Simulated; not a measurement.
# The cost of calculations on CH2LiS2

CH2LiS2 (SMILES [LiH]12[CH]3[S]1[S]23) has 6 atoms, and is taken here as neutral and with spin multiplicity 2. A run at the r²SCAN-D4/def2-SVP level (69 basis functions) took 6.0 s, on 1 thread of an Arm Neoverse V1. Every run below took under ten seconds.

Neighbour distances include: S–S 2.10 Å, C–S 1.73 Å, Li–S 2.48 to 2.49 Å, Li–C 2.16 Å. Single points, run with an electronic-structure code. Settings: unrestricted. Each one ran with 1 thread of an Arm Neoverse V1.
- r²SCAN-D4 (def2-SVP, 69 functions; no search from other starts): 6.0 s; energy −842.71336 hartree
- HF (STO-3G, 30 functions): 0.34 s; energy −832.17761 hartree

No cost ratio is given, since the runs differ in settings.

The r²SCAN-D4/def2-SVP run was launched with `dft run input.yaml --threads 1 --pin off --max-ram 2610MiB --events-out events.jsonl --progress --plain --runs-dir runs`.

Each time is the wall time of a single run on a host shared with other jobs, which makes it rough. The program was a development build of December 2026, and later builds may differ in speed. Unless noted, its times include a search for a lower state from other starts. Results belong to these settings; their convergence is not shown here.
